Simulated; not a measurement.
# Timings for C5H7N3O: HF and r²SCAN

C5H7N3O (SMILES C=CC(O)c1nc[nH]n1) has 16 atoms, and is taken here as neutral and with spin multiplicity 1. A run at the r²SCAN-D4/def2-SVP level (161 basis functions) took 2.5 s, on 4 threads of an Arm Neoverse V2. Every run below took under ten seconds.

Neighbour distances include: C–O 1.40 Å, N–N 1.34 Å, C–N 1.31 to 1.36 Å, C–C 1.32 to 1.52 Å. Single points, computed with an electronic-structure code. Each one ran with 4 threads of an Arm Neoverse V2.
- r²SCAN-D4 (def2-SVP, 161 functions; no search from other starts): 2.5 s; energy −433.62166 hartree
- HF (STO-3G, 52 functions): 0.22 s; energy −426.07967 hartree

No cost ratio is given, since the runs differ in settings.

The r²SCAN-D4/def2-SVP run was launched with `dft run input.yaml --threads 4 --pin off --max-ram 7830MiB --events-out events.jsonl --progress --plain --runs-dir runs`.

Each time is the wall time of a single run on a host shared with other jobs, which makes it rough. The program was a development build of December 2026, and later builds may differ in speed. Unless noted, its times include a search for a lower state from other starts. The results hold for the settings shown, and need not be converged.
